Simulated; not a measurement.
GdF3 at 2 levels of theory: results, times and hardware

The system is a crystal of composition GdF3. A relaxation of cell and atoms at the r²SCAN level (4 atoms, 8×8×8 k mesh) finished in 42 s, on 1 thread of an Arm Neoverse V2. Every run below took under a minute.

Starting cell: 4 atoms, space group Fm-3m, edges of 4.003 Å, angles of 60°, 11.34 Å³ per atom. Relaxations of cell and atoms, run with an electronic-structure code. Further output: populations. Settings: an 8×8×8 k mesh; spin-polarised. Each one ran with 1 thread of an Arm Neoverse V2.

Method  Basis        Relaxed volume (Å³/atom)  Gap (eV)  Net moment (μB)  Wall time
PBE     PAW, 420 eV  11.37                     2.92      7.00             17 s
r²SCAN  PAW, 500 eV  10.98                     4.70      7.00             42 s

No ratio is drawn from the two times, since the runs differ in settings.

The r²SCAN run was launched with:
    dft run input.yaml --threads 1 --pin off --max-ram 2560MiB --backend cpu --events-out ev --progress --plain --runs-dir out

Each time is the wall time of a single run on a host shared with other jobs, which makes it rough. The program was a development build of December 2026, and later builds may differ in speed. With spin, its times can include a search for a lower state. Gaps are read on the k mesh, which can miss the band edges. Some runs may not have reached the lowest state. Results belong to these settings; their convergence is not shown here.
